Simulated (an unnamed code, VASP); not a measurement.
# Timings for NaLaS2: r²SCAN

The system is a periodic cell of composition NaLaS2. A relaxation of cell and atoms at the r²SCAN+rVV10 level (8 atoms, 6×6×6 k mesh) needed 50 min in VASP, with 1 MPI rank on an Intel Xeon.

Starting cell: 8 atoms, edges of 6.016 Å, angles of 110.2°, 110.2° and 108.1°, 20.94 Å³ per atom. Relaxation of cell and atoms, computed with VASP 6.6.1. Settings: plane waves to 550 eV with PAW (La, Na_pv, S); a 6×6×6 k mesh; no spin polarisation. r²SCAN+rVV10 took 50 min with 1 MPI rank on an Intel Xeon. Result: relaxed volume 21.45 Å³/atom, no gap.

The time of r²SCAN+rVV10 includes a first relaxation with PBE, which took 9.4 min.

Starting cell: 8 atoms, edges of 6.034, 6.001 and 6.028 Å, angles of 110.4°, 110.9° and 107.3°, 20.93 Å³ per atom. Relaxation of cell and atoms, computed with the unnamed code. Settings: plane waves to 420 eV with PAW; a 4×4×4 k mesh; no spin polarisation. PBEsol result: relaxed volume 24.11 Å³/atom, gap 0.67 eV.

Each step of the r²SCAN+rVV10 run was launched with `mpirun -np 1 vasp_std > vasp.out`.

Times are wall-clock times, each measured once on a host shared with other jobs, which makes it rough. The unnamed code was a development build of December 2026. Gaps are read on the k mesh, which can miss the band edges. Results belong to these settings; their convergence is not shown here.
